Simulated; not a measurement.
# The cost of calculations on C5H12P

C5H12P (SMILES C=C[P+](C)(C)C) has 18 atoms, and is taken here with a charge of +1 and with spin multiplicity 1. A run at the CCSD(T)/def2-SVP level (148 basis functions) took 20 s, on 4 threads of an Arm Neoverse V2. Every run below took under a minute.

Neighbour distances: C–P 1.80 to 1.81 Å, C–C 1.34 Å, C–H 1.09 to 1.10 Å. Single points, run with an electronic-structure code. Hardware for each run: 4 threads of an Arm Neoverse V2.

| Method | Basis | Energy (hartree) | Correlation energy (hartree) | HOMO–LUMO gap (eV) | Wall time | Notes |
| --- | --- | --- | --- | --- | --- | --- |
| PBE0 | def2-SVPD (220 functions) | −538.26411 | – | 7.33 | 4.8 s | also forces |
| MP2 | def2-TZVPP (365 functions) | −537.95341 | −1.00064 | – | 9.3 s | 10 frozen orbitals |
| CCSD(T) | def2-SVP (148 functions) | −537.53556 | −0.92678 | – | 20 s | 10 frozen orbitals |

No ratio to PBE0/def2-SVPD is drawn for MP2/def2-TZVPP or CCSD(T)/def2-SVP, since the runs differ in settings.

Another geometry was used too. Neighbour distances: C–P 1.80 to 1.81 Å, C–C 1.32 Å, C–H 1.08 to 1.09 Å. Single point, run with an electronic-structure code. Settings: def2-SVP (148 functions); no search from other starts. r²SCAN-D4 took 1.5 s on 4 threads of an Arm Neoverse V2. Result: energy −538.47166 hartree.

The CCSD(T)/def2-SVP run was launched with `dft run input.yaml --threads 4 --pin off --max-ram 7830MiB --events-out events.jsonl --progress --plain --runs-dir runs`.

Each time is the wall time of a single run on a host shared with other jobs, which makes it rough. The program was a development build of December 2026, and later builds may differ in speed. Unless noted, its times include a search for a lower state from other starts. The results hold for the settings shown, and need not be converged.
